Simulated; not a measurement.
What HF and r²SCAN cost for SnGeSiH2F

SnGeSiH2F has 6 atoms, and is taken here with a charge of +1 and with spin multiplicity 1. A run at the r²SCAN-D4/def2-SVP level (100 basis functions) needed 3.3 s, on 1 thread of an Intel Xeon Platinum 8375C (Ice Lake). Every run below took under ten seconds.

Neighbour distances: Sn–Si 2.62 Å, Ge–F 1.88 Å, Ge–H 1.71 Å, Si–H 1.59 Å. No bond of normal length joins GeHF and SnSiH, which come within 2.72 Å. Single points, computed with an electronic-structure code. Hardware for each run: 1 thread of an Intel Xeon Platinum 8375C (Ice Lake).

Method     Basis                     Energy (hartree)  HOMO–LUMO gap (eV)  Wall time  Notes
r²SCAN-D4  def2-SVP (100 functions)  −2681.07636       0.61                3.3 s      no search from other starts; core potential
HF         STO-3G (61 functions)     −8399.54157       –                   2.1 s

No ratio is drawn from the two times, since the runs differ in settings.

The r²SCAN-D4/def2-SVP run was launched with:
    dft run input.yaml --threads 1 --pin off --max-ram 2610MiB --events-out events.jsonl --progress --plain --runs-dir runs

Each time is the wall time of a single run on a shared host, where other jobs can slow it. The times of the program are those of a development build of December 2026. Unless noted, its times include a search for a lower state from other starts. Results belong to these settings; their convergence is not shown here.
